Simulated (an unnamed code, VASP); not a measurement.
# How long does r²SCAN take for Rb3NbO4?

The system is a crystal of composition Rb3NbO4. A relaxation of cell and atoms at the r²SCAN+rVV10 level (8 atoms, 4×4×4 k mesh) finished in 60 min in VASP, with 1 MPI rank on an Intel Xeon Platinum 8481C (Sapphire Rapids).

Starting cell: 8 atoms, space group Pm-3m, edges of 5.080 Å, angles of 90°, 16.39 Å³ per atom. Relaxation of cell and atoms, computed with VASP 6.6.1. Settings: plane waves to 660 eV with PAW (Nb_sv, O, Rb_sv); a 4×4×4 k mesh; no spin polarisation. r²SCAN+rVV10 took 60 min with 1 MPI rank on an Intel Xeon Platinum 8481C (Sapphire Rapids). Result: relaxed volume 16.70 Å³/atom, no gap.

The time of r²SCAN+rVV10 includes a first relaxation with PBE, which took 11 min. A busy host probably lengthened the run of r²SCAN+rVV10.

Starting cell: 8 atoms, space group Pm-3m, edges of 5.909 Å, angles of 90°, 25.79 Å³ per atom. Relaxation of cell and atoms, run with the unnamed code. Settings: plane waves to 420 eV with PAW; a 4×4×4 k mesh; no spin polarisation; PBEsol. Result: relaxed volume 16.39 Å³/atom, no gap.

Each step of the r²SCAN+rVV10 run was launched with `mpirun -np 1 vasp_std > vasp.out`.

Each time is the wall time of a single run on a host shared with other jobs, which makes it rough. Results belong to these settings; their convergence is not shown here.
